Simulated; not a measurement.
# CH5B3: results and run times by method

CH5B3 has 9 atoms, and is taken here with a charge of +1 and with spin multiplicity 2. A run at the CCSD(T)/def2-SVP level (81 basis functions) needed 20 s, on 1 thread of an Arm Neoverse N1. Every run below took under a minute.

Neighbour distances: B–C 1.47 to 1.63 Å, B–B 1.74 to 1.84 Å, C–H 1.10 Å, B–H 1.17 to 1.34 Å. Single points, run with an electronic-structure code. Settings: unrestricted. Each one ran with 1 thread of an Arm Neoverse N1.

| Method | Basis | Energy (hartree) | Correlation energy (hartree) | Wall time | Notes |
| --- | --- | --- | --- | --- | --- |
| PBE0 | def2-TZVPD (193 functions) | −115.15227 | – | 19 s | also forces |
| MP2 | def2-TZVPP (194 functions) | −114.94092 | −0.43213 | 9.3 s | 4 frozen orbitals |
| CCSD(T) | def2-SVP (81 functions) | −114.80426 | −0.42062 | 20 s | 4 frozen orbitals |

No ratio to PBE0/def2-TZVPD is drawn for MP2/def2-TZVPP or CCSD(T)/def2-SVP, since the runs differ in settings.

Another geometry was used too. Neighbour distances: B–C 1.48 to 1.67 Å, B–B 1.71 to 1.74 Å, C–H 1.08 Å, B–H 1.15 to 1.33 Å. Single point, run with an electronic-structure code. Settings: def2-SVP (81 functions); unrestricted; no search from other starts. r²SCAN-D4 took 5.4 s on 1 thread of an Arm Neoverse N1. Result: energy −115.10317 hartree.

The CCSD(T)/def2-SVP run was launched with `dft run input.yaml --threads 1 --pin off --max-ram 2610MiB --events-out events.jsonl --progress --plain --runs-dir runs`.

Each time is the wall time of a single run on a shared host, where other jobs can slow it. The times of the program are those of a development build of December 2026. Unless noted, its times include a search for a lower state from other starts. The results hold for the settings shown, and need not be converged.
